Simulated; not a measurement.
# What PBE and r²SCAN cost for TiRu4Ge

The system is a crystal of composition TiRu4Ge. A run at the r²SCAN level (6 atoms, 12×8×4 k mesh) needed 68 s, on 1 thread of an Arm Neoverse V2. Every run below took under five minutes.

Cell: 6 atoms, space group Pmmm, edges of 2.836, 3.868 and 7.868 Å, angles of 90°, 14.38 Å³ per atom. Single points with forces and stress, computed with an electronic-structure code. Settings: a 12×8×4 k mesh; no spin polarisation. Each one ran with 1 thread of an Arm Neoverse V2.

| Method | Basis | Gap (eV) | Pressure (GPa) | Largest force (eV/Å) | Wall time | Notes |
| --- | --- | --- | --- | --- | --- | --- |
| PBE | PAW, 420 eV | none | 0.0 | 0.004 | 2.1 min | also bands on a path, DOS, Bader charges, populations and fields on a grid |
| r²SCAN | PAW, 500 eV | none | −4.8 | 0.108 | 68 s |  |

No ratio is drawn from the two times, since the runs differ in settings.

The r²SCAN run was launched with `dft run input.yaml --threads 1 --pin off --max-ram 2560MiB --backend cpu --events-out ev --progress --plain --runs-dir out`.

Times are wall-clock times, each measured once on a shared host, where other jobs can slow it. The program was a development build of December 2026, and later builds may differ in speed. The results hold for the settings shown, and need not be converged.
